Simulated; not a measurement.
# What PBE and full CI cost for NaB

NaB has 2 atoms, and is taken here as neutral and with spin multiplicity 1. A run at the full CI/aug-cc-pVTZ level (96 basis functions) finished in 98 s, on 1 thread of an Arm Neoverse V2.

Neighbour distances: Na–B 2.70 Å. The geometry need not be a minimum. Single points, computed with an electronic-structure code.

| Method | Basis | Energy (hartree) | Correlation energy (hartree) | Wall time | Hardware | Notes |
| --- | --- | --- | --- | --- | --- | --- |
| PBE | aug-cc-pVTZ (96 functions) | −186.81456 | – | 22 s | 1 thread, Arm Neoverse V2 | unrestricted |
| r²SCAN | aug-cc-pVTZ (96 functions) | −186.92156 | – | 64 s | 1 thread, Arm Neoverse V2 | unrestricted |
| HF | aug-cc-pVTZ (96 functions) | −186.39277 | – | 4.7 s | 1 thread, Arm Neoverse V2 | unrestricted |
| B3LYP | aug-cc-pVTZ (96 functions) | −186.99177 | – | 19 s | 1 thread, Arm Neoverse V2 | unrestricted |
| PBE0 | aug-cc-pVTZ (96 functions) | −186.83097 | – | 12 s | 1 thread, Arm Neoverse V2 | unrestricted |
| ωB97M-V | aug-cc-pVTZ (96 functions) | −186.93816 | – | 37 s | 1 thread, Arm Neoverse V2 | unrestricted |
| B2PLYP | aug-cc-pVTZ (96 functions) | −186.82491 | – | 22 s | 1 thread, Arm Neoverse V2 | 6 frozen orbitals; unrestricted |
| MP2 | aug-cc-pVDZ (50 functions) | −186.43109 | −0.04592 | 3.0 s | 1 thread, AMD EPYC 7B13 (Zen 3) | 6 frozen orbitals; unrestricted; also forces |
| RPA@PBE | aug-cc-pVTZ (96 functions) | −186.54924 | −0.17393 | 28 s | 1 thread, Arm Neoverse V2 | 6 frozen orbitals; unrestricted |
| CCSD(T) | aug-cc-pVTZ (96 functions) | −186.47975 | −0.11029 | 2.1 s | 1 thread, Arm Neoverse V2 | 6 frozen orbitals |
| CCSDT | 6-31G* (34 functions) | −186.44135 | −0.10070 | 3.4 s | 1 thread, Arm Neoverse V2 | 6 frozen orbitals; also forces |
| CCSDT(Q) | aug-cc-pVTZ (96 functions) | −186.48112 | −0.11166 | 19 s | 1 thread, Arm Neoverse V2 | 6 frozen orbitals |
| full CI | aug-cc-pVTZ (96 functions) | −186.48133 | – | 98 s | 1 thread, Arm Neoverse V2 | 6 frozen orbitals |

On like hardware and at like settings, CCSDT(Q)/aug-cc-pVTZ took about 9.1 times as long as CCSD(T)/aug-cc-pVTZ, and full CI/aug-cc-pVTZ about 47 times. No ratio to CCSD(T)/aug-cc-pVTZ is drawn for CCSDT/6-31G*, since the runs differ in settings. ⟨S²⟩ of the unrestricted determinant reaches 0.98, against 0.00 for a pure spin state. CCSDT(Q)/aug-cc-pVTZ lies 1.37 millihartree below CCSD(T)/aug-cc-pVTZ. The T1 diagnostic reaches 0.069, so coupled cluster is less dependable here than usual.

The full CI/aug-cc-pVTZ run was launched with `dft run in.yaml --threads 1 --pin off --events-out ev --progress --plain --max-ram 2393MiB`.

Times are wall-clock times, each measured once on a shared host, where other jobs can slow it. The program was a development build of December 2026, and later builds may differ in speed. Unless noted, its times include a search for a lower state from other starts. Results belong to these settings; their convergence is not shown here.
